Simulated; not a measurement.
What PBE and r²SCAN cost for TiPO4F

The system is a crystal of composition TiPO4F. A run at the r²SCAN level (14 atoms, 5×5×4 k mesh) took 54 s, on 1 thread of an Arm Neoverse V2.

Cell: 14 atoms, space group C2/c, edges of 5.198, 5.198 and 7.427 Å, angles of 109.7°, 109.7° and 90°, 12.60 Å³ per atom. Single points with forces, stress, populations and field gradients, computed with an electronic-structure code. Settings: a 5×5×4 k mesh; no spin polarisation. Each one ran with 1 thread of an Arm Neoverse V2.

Method  Basis        Gap (eV)  Pressure (GPa)  Largest force (eV/Å)  Wall time
PBE     PAW, 420 eV  2.54      0.2             0.152                 31 s
r²SCAN  PAW, 500 eV  2.87      −5.2            0.311                 54 s

No cost ratio is given, since the runs differ in settings.

The r²SCAN run was launched with:
    dft run input.yaml --threads 1 --pin off --max-ram 2560MiB --backend cpu --events-out ev --progress --plain --runs-dir out

Times are wall-clock times, each measured once on a host shared with other jobs, which makes it rough. The program was a development build of December 2026, and later builds may differ in speed. Gaps are read on the k mesh, which can miss the band edges. Results belong to these settings; their convergence is not shown here.
